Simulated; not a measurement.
Timings for Si2H6Se: PBE, CCSD(T) and more

Si2H6Se has 9 atoms, and is taken here as neutral and with spin multiplicity 1. A run at the CCSD(T)/def2-TZVPP level (216 basis functions) finished in 80 s, on 4 threads of an Arm Neoverse V1, building on an earlier run. Every run below took under five minutes.

Neighbour distances: Si–Se 2.29 Å, Si–H 1.49 Å. Single points, run with an electronic-structure code. Settings: no search from other starts; started from an earlier run. Hardware for each run: 4 threads of an Arm Neoverse V1.

Method     Basis                       Energy (hartree)  Correlation energy (hartree)  HOMO–LUMO gap (eV)  Dipole (D)  Wall time  Notes
LDA        def2-TZVP (158 functions)   −2978.39664       –                             4.62                –           0.85 s
PBE-D4     def2-TZVP (158 functions)   −2983.53210       –                             4.80                –           1.5 s
B97M-V     def2-TZVP (158 functions)   −2983.61133       –                             5.44                –           6.5 s
r²SCAN-D4  def2-TZVP (158 functions)   −2984.13483       –                             5.44                0.82        3.7 s      also forces
HF         def2-TZVP (158 functions)   −2981.26832       –                             12.37               –           1.1 s
B3LYP-D4   def2-TZVP (158 functions)   −2984.29819       –                             6.32                –           2.2 s
HSE06-D4   def2-TZVP (158 functions)   −2983.66275       –                             5.99                –           2.2 s
PBE0-D4    def2-TZVP (158 functions)   −2983.67401       –                             6.75                –           2.1 s
B2PLYP     def2-TZVP (158 functions)   −2983.56656       –                             –                   –           3.4 s      19 frozen orbitals
MP2        def2-TZVP (158 functions)   −2981.77970       −0.51135                      –                   –           1.4 s      19 frozen orbitals
RPA@PBE    def2-TZVP (158 functions)   −2982.11767       −0.90239                      –                   –           2.9 s      19 frozen orbitals
CCSD(T)    def2-TZVPP (216 functions)  −2981.86879       −0.59940                      –                   –           80 s       19 frozen orbitals

No ratio to PBE-D4/def2-TZVP is drawn for the higher levels, because of different settings or a start from an earlier run.

The CCSD(T)/def2-TZVPP run was launched with:
    dft run in.yaml --threads 4 --pin off --events-out ev --progress --plain --max-ram 3916MiB

Each time is the wall time of a single run on a host shared with other jobs, which makes it rough. The program was a development build of December 2026, and later builds may differ in speed. Results belong to these settings; their convergence is not shown here.
